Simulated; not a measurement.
# The cost of calculations on Ag5Cu3I8

The system is a periodic cell of composition Ag5Cu3I8. A run at the r²SCAN level (64 atoms, 1×1×1 shifted k mesh) needed 7.6 s, on one NVIDIA GB200 GPU and 8 threads of an Arm Neoverse V2. Every run below took under ten seconds.

Cell: 64 atoms, space group P1, edges of 12.501 Å, angles of 90°, 30.53 Å³ per atom. Single point with forces, populations and analysis of states, computed with an electronic-structure code. Settings: plane waves to 500 eV with PAW; a 1×1×1 shifted k mesh; no spin polarisation; symmetry off. r²SCAN took 7.6 s on one NVIDIA GB200 GPU and 8 threads of an Arm Neoverse V2. Result: gap 2.30 eV, largest force 0.090 eV/Å.

Starting cell: 64 atoms, space group P1, edges of 12.514 Å, angles of 90°, 30.62 Å³ per atom. Relaxation of the atoms and part of the cell, computed with an electronic-structure code. Further output: populations. Settings: plane waves to 420 eV with PAW; a 1×1×1 shifted k mesh; no spin polarisation; symmetry off. PBEsol took 8.3 s on one NVIDIA GB200 GPU and 8 threads of an Arm Neoverse V2. Result: relaxed volume 30.53 Å³/atom, gap 1.81 eV.

The r²SCAN run was launched with `dft run in.yaml --threads 8 --pin off --max-ram 118750MiB --runs-dir r --events-out ev --progress --plain --backend cuda --devices 0, --max-vram 170GiB`.

Each time is the wall time of a single run on a host shared with other jobs, which makes it rough. Other jobs may have used the GPU too. The times of the program are those of a development build of December 2026. Gaps are read on the k mesh, which can miss the band edges. The results hold for the settings shown, and need not be converged.
